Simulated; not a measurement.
# BNH3SF: results and run times by method

BNH3SF (SMILES S.[H]N=BF) has 7 atoms, and is taken here as neutral and with spin multiplicity 1. A run at the r²SCAN-D4/def2-SVP level (75 basis functions) took 1.8 s, on 1 thread of an Arm Neoverse V1. Every run below took under ten seconds.

Neighbour distances: B–F 1.29 Å, B–N 1.24 Å, S–H 1.32 to 1.33 Å, N–H 0.98 Å. No bond of normal length joins BNHF and H2S, which come within 2.40 Å. Single points, run with an electronic-structure code. Each run used 1 thread of an Arm Neoverse V1.
- r²SCAN-D4 (def2-SVP, 75 functions; no search from other starts): 1.8 s; energy −579.09968 hartree
- HF (STO-3G, 27 functions): 0.12 s; energy −571.06912 hartree

No ratio is drawn from the two times, since the runs differ in settings.

The r²SCAN-D4/def2-SVP run was launched with `dft run input.yaml --threads 1 --pin off --max-ram 2610MiB --events-out events.jsonl --progress --plain --runs-dir runs`.

Times are wall-clock times, each measured once on a shared host, where other jobs can slow it. The times of the program are those of a development build of December 2026. Unless noted, its times include a search for a lower state from other starts. Results belong to these settings; their convergence is not shown here.
